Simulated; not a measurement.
# SnN3H6Cl: results and run times by method

SnN3H6Cl (SMILES [NH2][Sn]([NH2])([NH2])[Cl]) has 11 atoms, and is taken here as neutral and with spin multiplicity 1. A run at the CCSD(T)/def2-TZVPP level (269 basis functions) took 4.2 min, on 8 threads of an Arm Neoverse V1. Every run below took under five minutes.

Neighbour distances: Sn–Cl 2.35 Å, Sn–N 2.01 Å, N–H 1.01 Å. Single points, computed with an electronic-structure code. Settings: core potential. Each one ran with 8 threads of an Arm Neoverse V1.

| Method | Basis | Energy (hartree) | Correlation energy (hartree) | HOMO–LUMO gap (eV) | Dipole (D) | Wall time | Notes |
| --- | --- | --- | --- | --- | --- | --- | --- |
| LDA | def2-TZVPP (269 functions) | −839.34505 | – | 4.39 | – | 1.1 s |  |
| BLYP-D4 | def2-TZVPP (269 functions) | −842.44331 | – | 4.38 | – | 1.6 s |  |
| B97M-V | def2-TZVPP (269 functions) | −842.39377 | – | 5.13 | – | 7.0 s |  |
| r²SCAN-D4 | def2-TZVPP (269 functions) | −842.50253 | – | 5.10 | 0.56 | 3.8 s | also forces |
| HSE06-D4 | def2-TZVPP (269 functions) | −842.19184 | – | 6.08 | – | 2.7 s |  |
| PBE0-D4 | def2-TZVPP (269 functions) | −842.21010 | – | 6.85 | – | 2.4 s |  |
| ωB97X-V | def2-TZVPP (269 functions) | −842.40171 | – | 11.36 | – | 6.0 s |  |
| PBE-QIDH | def2-TZVPP (269 functions) | −841.90518 | – | – | – | 4.5 s | 12 frozen orbitals |
| MP2 | def2-QZVPP (503 functions) | −841.33031 | −1.44495 | – | – | 16 s | 12 frozen orbitals |
| RPA@PBE | def2-TZVPP (269 functions) | −841.58194 | −1.78743 | – | – | 4.9 s | 12 frozen orbitals |
| CCSD(T) | def2-TZVPP (269 functions) | −841.09786 | −1.23631 | – | – | 4.2 min | 12 frozen orbitals |

At the same numerical settings on the same kind of machine, PBE-QIDH/def2-TZVPP took about 4.3 times as long as LDA/def2-TZVPP, RPA@PBE/def2-TZVPP about 4.7 times and CCSD(T)/def2-TZVPP about 240 times. No ratio to LDA/def2-TZVPP is drawn for r²SCAN-D4/def2-TZVPP or MP2/def2-QZVPP, since the runs differ in settings.

The CCSD(T)/def2-TZVPP run was launched with `dft run in.yaml --threads 8 --pin off --events-out ev --progress --plain --max-ram 18278MiB`.

Times are wall-clock times, each measured once on a shared host, where other jobs can slow it. The program was a development build of December 2026, and later builds may differ in speed. Unless noted, its times include a search for a lower state from other starts. Results belong to these settings; their convergence is not shown here.
